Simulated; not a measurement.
# What PBE and r²SCAN cost for NiSn

The system is a periodic cell of composition NiSn. A run at the r²SCAN level (2 atoms, 14×14×10 k mesh) needed 9.1 s, on 1 thread of an Intel Xeon 6975P-C (Granite Rapids). Every run below took under five minutes.

Cell: 2 atoms, edges of 3.215, 3.215 and 3.203 Å, angles of 90°, 16.56 Å³ per atom. Single points with forces and stress, computed with an electronic-structure code. Settings: a 14×14×10 k mesh. Each one ran with 1 thread of an Intel Xeon 6975P-C (Granite Rapids).

| Method | Basis | Gap (eV) | Pressure (GPa) | Wall time | Notes |
| --- | --- | --- | --- | --- | --- |
| PBE | PAW, 420 eV | none | 0.0 | 21 s | spin-polarised; also populations |
| r²SCAN | PAW, 500 eV | none | −4.5 | 9.1 s | no spin polarisation |

No ratio is drawn from the two times, since the runs differ in settings.

Starting cell: 2 atoms, space group P4/mmm, edges of 3.207, 3.207 and 3.081 Å, angles of 90°, 15.85 Å³ per atom. Relaxation of cell and atoms, run with an electronic-structure code. Further output: fields on a grid. Settings: plane waves to 500 eV with PAW; a 14×14×14 k mesh; no spin polarisation. r²SCAN took 2.0 min on 1 thread of an Arm Neoverse V2. Result: relaxed volume 15.86 Å³/atom, no gap.

The r²SCAN (single point) run was launched with `dft run input.yaml --threads 1 --pin off --max-ram 2560MiB --backend cpu --events-out ev --progress --plain --runs-dir out`.

Times are wall-clock times, each measured once on a shared host, where other jobs can slow it. The program was a development build of December 2026, and later builds may differ in speed. Some runs may not have reached the lowest state. Results belong to these settings; their convergence is not shown here.
